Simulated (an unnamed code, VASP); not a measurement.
# InN2H5F2: results and run times by method

The system is a periodic cell of composition InN2H5F2. A run at the r²SCAN level (40 atoms, 4×5×3 k mesh) took 3.5 min in the unnamed code, on 1 thread of an Arm Neoverse V1.

Cell: 40 atoms, space group P2_1/c, edges of 7.837, 5.479 and 11.286 Å, angles of 90°, 128.7° and 90°, 9.46 Å³ per atom. Single points with forces, stress, populations and field gradients, computed with the unnamed code. Settings: a 4×5×3 k mesh; no spin polarisation. Hardware for each run: 1 thread of an Arm Neoverse V1.
- PBE (plane waves to 420 eV with PAW): 1.9 min; gap 3.55 eV, pressure 0.3 GPa, largest force 0.027 eV/Å
- r²SCAN (plane waves to 500 eV with PAW): 3.5 min; gap 4.04 eV, pressure −3.6 GPa, largest force 0.336 eV/Å

No cost ratio is given, since the runs differ in settings.

The cell is the same as above. Single point with forces, stress and field gradients, computed with VASP 6.6.1. Settings: plane waves to 580 eV with PAW (F, H, In_d, N); a 4×5×3 k mesh; no spin polarisation. r²SCAN result: gap 4.05 eV, pressure −3.3 GPa, largest force 0.259 eV/Å.

The r²SCAN (unnamed code) run was launched with `dft run input.yaml --threads 1 --pin off --max-ram 3072MiB --backend cpu --events-out ev --progress --plain --runs-dir out`.

Times are wall-clock times, each measured once on a host shared with other jobs, which makes it rough. The times of the unnamed code are those of a development build of December 2026. Gaps are read on the k mesh, which can miss the band edges. Results belong to these settings; their convergence is not shown here.
